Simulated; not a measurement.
# CaCd2: results and run times by method

The system is a crystal of composition CaCd2. A relaxation of cell and atoms at the r²SCAN level (3 atoms, 6×6×4 k mesh) needed 70 s, on 1 thread of a virtual AMD Turin (Zen 5). Every run below took under five minutes.

Starting cell: 3 atoms, space group P6/mmm, edges of 4.334, 4.334 and 4.680 Å, angles of 90°, 90° and 120°, 25.38 Å³ per atom. Relaxations of cell and atoms, computed with an electronic-structure code. Settings: a 6×6×4 k mesh; no spin polarisation.

| Method | Basis | Relaxed volume (Å³/atom) | Gap (eV) | Wall time | Hardware |
| --- | --- | --- | --- | --- | --- |
| PBE | PAW, 420 eV | 26.04 | none | 31 s | 1 thread, Arm Neoverse V1 |
| r²SCAN | PAW, 500 eV | 25.33 | none | 70 s | 1 thread, virtual AMD Turin (Zen 5) |

No ratio is drawn from the two times, since the runs differ in hardware and settings.

The r²SCAN run was launched with `dft run input.yaml --threads 1 --pin off --max-ram 3072MiB --backend cpu --events-out ev --progress --plain --runs-dir out`.

Each time is the wall time of a single run on a host shared with other jobs, which makes it rough. The times of the program are those of a development build of December 2026. The results hold for the settings shown, and need not be converged.
